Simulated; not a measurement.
[The picture that belongs here is missing.]

Np⁷³⁺ (Z = 93, 20 electrons); electrons: [Ar] 3d1 7s1 (high spin). Theory: scalar-relativistic Kohn-Sham, BLYP, spin-polarised, spherical densities, finite nucleus (computed with the in-house radial solver).

The plot shows the electron density ρ(r) on a logarithmic scale.

Question: Read the plot.

Answer: The density falls from 2.8×10⁶ electrons/bohr³ at the inner end (r = 0.00054 bohr) to 0.001 at r = 1.54 bohr, a common measure of the size of an atom or ion. The highest occupied orbital, 7s up (⟨r⟩ = 0.878 bohr, −1712 eV), is also the most diffuse and sets the fall-off far out: over the last part drawn ln ρ falls by 15 per bohr, against 2√(−2ε) = 22 for the pure exponential. The steps in the slope mark the shells; the radial density has its minima at 0.017, 0.088 and 0.45 bohr.

The run behind this took 0.28 s of wall time on one thread (processor not recorded).
